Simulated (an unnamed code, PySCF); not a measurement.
# The cost of calculations on C4H7FO2

C4H7FO2 (SMILES FC1OCCCO1) has 14 atoms, and is taken here as neutral and with spin multiplicity 1. An NMR calculation at the PBE0/pcSseg-1 level (154 basis functions) finished in PySCF.

Neighbour distances: C–F 1.40 Å, C–O 1.35 to 1.44 Å, C–C 1.52 to 1.53 Å, C–H 1.09 to 1.10 Å. Single points, run with the unnamed code. Each run used 4 threads of an Arm Neoverse V1.

| Method | Basis | Energy (hartree) | Wall time | Notes |
| --- | --- | --- | --- | --- |
| r²SCAN-D4 | def2-SVP (133 functions) | −406.40325 | 1.7 s | no search from other starts |
| HF | STO-3G (42 functions) | −399.44544 | 0.18 s |  |

No ratio is drawn from the two times, since the runs differ in settings.

Another geometry was used too. Neighbour distances: C–F 1.38 Å, C–O 1.37 to 1.42 Å, C–C 1.52 Å, C–H 1.10 Å. NMR calculation with field gradients and fields on a grid, run with PySCF 2.14.0 (with in-house routines). Settings: pcSseg-1 (154 functions); density fitting; PBE0. Result: mean C shielding 119.6 ppm, mean H shielding 27.79 ppm, HOMO–LUMO gap 9.46 eV.

The r²SCAN-D4/def2-SVP run was launched with `dft run input.yaml --threads 4 --pin off --max-ram 7830MiB --events-out events.jsonl --progress --plain --runs-dir runs`.

Times are wall-clock times, each measured once on a host shared with other jobs, which makes it rough. The unnamed code was a development build of December 2026, and later builds may differ in speed. Unless noted, its times include a search for a lower state from other starts. Results belong to these settings; their convergence is not shown here.
